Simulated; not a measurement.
# The cost of calculations on Mg2VAl3S8

The system is a periodic cell of composition Mg2VAl3S8. A run at the r²SCAN level (14 atoms, 6×6×6 k mesh) took 19 min, on 1 thread of an Intel Xeon 6975P-C (Granite Rapids).

Cell: 14 atoms, edges of 7.239, 7.239 and 7.248 Å, angles of 60.1°, 60.4° and 60°, 19.26 Å³ per atom. Single points with forces, stress, populations and field gradients, computed with an electronic-structure code. Settings: a 6×6×6 k mesh; spin-polarised. Each one ran with 1 thread of an Intel Xeon 6975P-C (Granite Rapids).
- PBE (plane waves to 420 eV with PAW): 3.6 min; no gap, pressure −0.1 GPa, largest force 0.061 eV/Å, net moment 2.00 μB
- r²SCAN (plane waves to 500 eV with PAW; also fields on a grid): 19 min; gap 0.72 eV, pressure −1.1 GPa, largest force 0.159 eV/Å, net moment 2.00 μB

No cost ratio is given, since the runs differ in settings.

The r²SCAN run was launched with `dft run input.yaml --threads 1 --pin off --max-ram 3072MiB --backend cpu --events-out ev --progress --plain --runs-dir out`.

Times are wall-clock times, each measured once on a shared host, where other jobs can slow it. The times of the program are those of a development build of December 2026. With spin, its times can include a search for a lower state. Gaps are read on the k mesh, which can miss the band edges. Results belong to these settings; their convergence is not shown here.
